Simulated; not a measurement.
# Timings for Al4: PBE, CCSD(T) and more

Al4 has 4 atoms, and is taken here with a charge of +1 and with spin multiplicity 2. A run at the CCSD(T)/def2-TZVPP level (168 basis functions) needed 22 s, on 4 threads of an Arm Neoverse V2, building on an earlier run. Every run below took under a minute.

Neighbour distances: Al–Al 2.63 to 2.68 Å. Single points, run with an electronic-structure code. Settings: unrestricted; no search from other starts; started from an earlier run. Each run used 4 threads of an Arm Neoverse V2.

| Method | Basis | Energy (hartree) | Correlation energy (hartree) | Wall time | Notes |
| --- | --- | --- | --- | --- | --- |
| LDA | def2-TZVP (148 functions) | −965.25988 | – | 2.3 s |  |
| PBE-D4 | def2-TZVP (148 functions) | −968.91157 | – | 2.4 s |  |
| r²SCAN-D4 | def2-TZVP (148 functions) | −969.31819 | – | 11 s | also forces |
| BHLYP-D4 | def2-TZVP (148 functions) | −969.42277 | – | 7.5 s |  |
| PBE0-D4 | def2-TZVP (148 functions) | −968.97987 | – | 6.5 s |  |
| ωB97M-V | def2-TZVP (148 functions) | −969.35442 | – | 28 s |  |
| B2PLYP | def2-TZVP (148 functions) | −968.95040 | – | 17 s | 20 frozen orbitals |
| MP2 | def2-TZVP (148 functions) | −967.57618 | −0.18037 | 2.1 s | 20 frozen orbitals |
| RPA@PBE | def2-TZVP (148 functions) | −967.80011 | −0.47840 | 2.6 s | 20 frozen orbitals |
| CCSD(T) | def2-TZVPP (168 functions) | −967.65389 | −0.25776 | 22 s | 20 frozen orbitals |

No ratio to PBE-D4/def2-TZVP is drawn for the higher levels, because of different settings or a start from an earlier run. ⟨S²⟩ of the unrestricted determinant reaches 2.69, against 0.75 for a pure spin state. The T1 diagnostic reaches 0.087, so coupled cluster is less dependable here than usual.

The CCSD(T)/def2-TZVPP run was launched with `dft run in.yaml --threads 4 --pin off --events-out ev --progress --plain --max-ram 3916MiB`.

Each time is the wall time of a single run on a host shared with other jobs, which makes it rough. The program was a development build of December 2026, and later builds may differ in speed. The results hold for the settings shown, and need not be converged.
